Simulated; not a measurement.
# GeSiNH5O at 3 levels of theory: results, times and hardware

GeSiNH5O (SMILES [H][Ge-]=[NH+][SiH2]O) has 9 atoms, and is taken here as neutral and with spin multiplicity 1. A run at the CCSD(T)/def2-SVP level (103 basis functions) finished in 7.2 s, on 2 threads of an Arm Neoverse V2. Every run below took under ten seconds.

Neighbour distances include: Ge–N 1.85 Å, Si–O 1.68 Å, Si–N 1.77 Å, Ge–H 1.64 Å. Single points, run with an electronic-structure code. Hardware for each run: 2 threads of an Arm Neoverse V2.
- MP2 (def2-TZVPP, 222 functions; 16 frozen orbitals): 4.5 s; energy −2497.47678 hartree, correlation energy −0.81470 hartree
- CCSD(T) (def2-SVP, 103 functions; 16 frozen orbitals): 7.2 s; energy −2496.84592 hartree, correlation energy −0.72275 hartree

No cost ratio is given, since the runs differ in settings.

Another geometry was used too. Neighbour distances include: Ge–N 1.82 Å, Si–O 1.62 Å, Si–N 1.73 Å, Ge–H 1.63 Å. Single point, run with an electronic-structure code. Settings: def2-SVP (103 functions); no search from other starts. r²SCAN-D4 took 1.7 s on 2 threads of an Arm Neoverse V2. Result: energy −2498.97464 hartree.

The CCSD(T)/def2-SVP run was launched with `dft run input.yaml --threads 2 --pin off --max-ram 4350MiB --events-out events.jsonl --progress --plain --runs-dir runs`.

Times are wall-clock times, each measured once on a shared host, where other jobs can slow it. The times of the program are those of a development build of December 2026. Unless noted, its times include a search for a lower state from other starts. The results hold for the settings shown, and need not be converged.
